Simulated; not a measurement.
# How long does r²SCAN take for C4H2BrN3?

C4H2BrN3 (SMILES N#Cn1ccc(Br)n1) has 10 atoms, and is taken here as neutral and with spin multiplicity 1. A run at the r²SCAN-D4/def2-SVP level (140 basis functions) needed 3.9 s, on 2 threads of an Arm Neoverse V2.

Neighbour distances include: C–Br 1.86 Å, N–N 1.34 Å, C–N 1.14 to 1.37 Å, C–C 1.36 to 1.42 Å. Single points, computed with an electronic-structure code. Each run used 2 threads of an Arm Neoverse V2.
- r²SCAN-D4 (def2-SVP, 140 functions; no search from other starts): 3.9 s; energy −2891.23968 hartree, HOMO–LUMO gap 4.76 eV
- HF (STO-3G, 55 functions): 0.38 s; energy −2856.59534 hartree

No ratio is drawn from the two times, since the runs differ in settings.

The r²SCAN-D4/def2-SVP run was launched with `dft run input.yaml --threads 2 --pin off --max-ram 5220MiB --events-out events.jsonl --progress --plain --runs-dir runs`.

Times are wall-clock times, each measured once on a shared host, where other jobs can slow it. The times of the program are those of a development build of December 2026. Unless noted, its times include a search for a lower state from other starts. The results hold for the settings shown, and need not be converged.
